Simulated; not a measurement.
# C3HSe at 4 levels of theory: results, times and hardware

C3HSe (SMILES [Se]=c1[c-]c1) has 5 atoms, and is taken here with a charge of −1 and with spin multiplicity 1. A run at the CCSD(T)/def2-SVPD level (109 basis functions) took 4.2 s, on 2 threads of an Arm Neoverse V2. Every run below took under ten seconds.

Neighbour distances: C–Se 1.85 Å, C–C 1.37 to 1.47 Å, C–H 1.10 Å. Single points, computed with an electronic-structure code. Hardware for each run: 2 threads of an Arm Neoverse V2.

| Method | Basis | Energy (hartree) | Correlation energy (hartree) | HOMO–LUMO gap (eV) | Wall time | Notes |
| --- | --- | --- | --- | --- | --- | --- |
| PBE0 | def2-TZVPD (177 functions) | −2516.01352 | – | 4.29 | 3.3 s | also forces |
| MP2 | def2-TZVPPD (185 functions) | −2514.69889 | −0.71337 | – | 2.4 s | 12 frozen orbitals |
| CCSD(T) | def2-SVPD (109 functions) | −2514.22792 | −0.66209 | – | 4.2 s | 12 frozen orbitals |

No ratio to PBE0/def2-TZVPD is drawn for MP2/def2-TZVPPD or CCSD(T)/def2-SVPD, since the runs differ in settings.

Another geometry was used too. Neighbour distances: C–Se 1.81 Å, C–C 1.36 to 1.45 Å, C–H 1.07 Å. Single point, computed with an electronic-structure code. Settings: def2-SVPD (109 functions); no search from other starts. r²SCAN-D4 took 1.2 s on 2 threads of an Arm Neoverse V2. Result: energy −2515.95008 hartree.

The CCSD(T)/def2-SVPD run was launched with `dft run input.yaml --threads 2 --pin off --max-ram 4350MiB --events-out events.jsonl --progress --plain --runs-dir runs`.

Times are wall-clock times, each measured once on a shared host, where other jobs can slow it. The program was a development build of December 2026, and later builds may differ in speed. Unless noted, its times include a search for a lower state from other starts. Results belong to these settings; their convergence is not shown here.
